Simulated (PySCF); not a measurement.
# Timings for C4H8OSi: PBE, B3LYP and more

C4H8OSi (SMILES C#CC[SiH2]OC) has 14 atoms, and is taken here as neutral and with spin multiplicity 1. An NMR calculation at the B3LYP/pcSseg-1 level (149 basis functions) needed 13 s in PySCF, on 1 thread of an Arm Neoverse V1.

Neighbour distances include: Si–O 1.66 Å, Si–C 1.89 Å, C–O 1.40 Å, C–C 1.21 to 1.45 Å. NMR calculations, computed with PySCF 2.14.0 (with in-house routines). Settings: pcSseg-1 (149 functions); density fitting. Each run used 1 thread of an Arm Neoverse V1.
- OPBE: 20 s; mean C shielding 134.7 ppm, mean H shielding 27.96 ppm, HOMO–LUMO gap 6.23 eV
- PBE: 19 s; mean C shielding 128.0 ppm, mean H shielding 27.90 ppm, HOMO–LUMO gap 6.06 eV
- B3LYP: 13 s; mean C shielding 127.3 ppm, mean H shielding 28.21 ppm, HOMO–LUMO gap 7.74 eV
- PBE0: 14 s; mean C shielding 131.8 ppm, mean H shielding 28.07 ppm, HOMO–LUMO gap 8.19 eV
- WP04: 13 s; mean C shielding 122.3 ppm, mean H shielding 28.65 ppm, HOMO–LUMO gap 7.46 eV

On like hardware and at like settings, PBE0 took about 0.70 times as long as PBE. A ratio under one can come from fewer iterations or a quieter host.

Each time is the wall time of a single run on a host shared with other jobs, which makes it rough. Results belong to these settings; their convergence is not shown here.
